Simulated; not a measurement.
# NaHCl2 at 3 levels of theory: results, times and hardware

The system is a crystal of composition NaHCl2. A run at the HSE06 level (4 atoms, 6×6×6 k mesh) needed 8.1 min, on 1 thread of an AMD EPYC 9R45 (Zen 5).

Cell: 4 atoms, space group R-3m, edges of 6.430 Å, angles of 39.4°, 24.07 Å³ per atom. Single points, computed with an electronic-structure code. Settings: a 6×6×6 k mesh; no spin polarisation. Each run used 1 thread of an AMD EPYC 9R45 (Zen 5).
- PBE (plane waves to 420 eV with PAW; also forces, stress, bands on a path, DOS, Bader charges, populations and fields on a grid): 30 s; gap 5.43 eV, pressure 0.0 GPa, largest force 0.004 eV/Å
- r²SCAN (plane waves to 500 eV with PAW; started from an earlier run; also analysis of states): 4.9 s; gap 6.11 eV
- HSE06 (plane waves to 420 eV with PAW; also forces, stress, bands on a path, DOS, populations and fields on a grid): 8.1 min; gap 6.64 eV, pressure −0.5 GPa, largest force 0.143 eV/Å

No ratio to PBE is drawn for r²SCAN or HSE06, since the runs differ in settings. From PBE to HSE06 the gap goes from 5.43 to 6.64 eV.

The HSE06 run was launched with `dft run input.yaml --threads 1 --pin off --max-ram 2560MiB --backend cpu --events-out ev --progress --plain --runs-dir out`.

Times are wall-clock times, each measured once on a host shared with other jobs, which makes it rough. The program was a development build of December 2026, and later builds may differ in speed. Gaps are read on the k mesh, which can miss the band edges. Results belong to these settings; their convergence is not shown here.
